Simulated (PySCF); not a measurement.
# Timings for CH5FGeSe: PBE, B3LYP and more

CH5FGeSe (SMILES F[CH2][GeH2][SeH]) has 9 atoms, and is taken here as neutral and with spin multiplicity 1. An NMR calculation at the B3LYP/pcSseg-2 level (268 basis functions) took 43 s in PySCF, on 1 thread of an Arm Neoverse V1. Every run below took under a minute.

Neighbour distances include: Ge–Se 2.35 Å, Ge–C 1.97 Å, C–F 1.38 Å, Se–H 1.47 Å. NMR calculations, computed with PySCF 2.14.0 (with in-house routines). Settings: pcSseg-2 (268 functions); density fitting. Each one ran with 1 thread of an Arm Neoverse V1.

| Method | Mean C shielding (ppm) | Mean H shielding (ppm) | HOMO–LUMO gap (eV) | Wall time |
| --- | --- | --- | --- | --- |
| LDA | 88.8 | 26.36 | 4.52 | 43 s |
| PBE | 91.1 | 27.01 | 4.64 | 49 s |
| B3LYP | 93.3 | 27.36 | 6.13 | 43 s |
| PBE0 | 100.5 | 27.21 | 6.64 | 40 s |
| WP04 | 85.1 | 27.94 | 5.73 | 40 s |

On like hardware and at like settings, B3LYP took about 0.87 times as long as PBE. A ratio under one can come from fewer iterations or a quieter host. No ratio to PBE is drawn for PBE0 or WP04, because of possibly different loads on the hosts.

Each time is the wall time of a single run on a shared host, where other jobs can slow it. The results hold for the settings shown, and need not be converged.
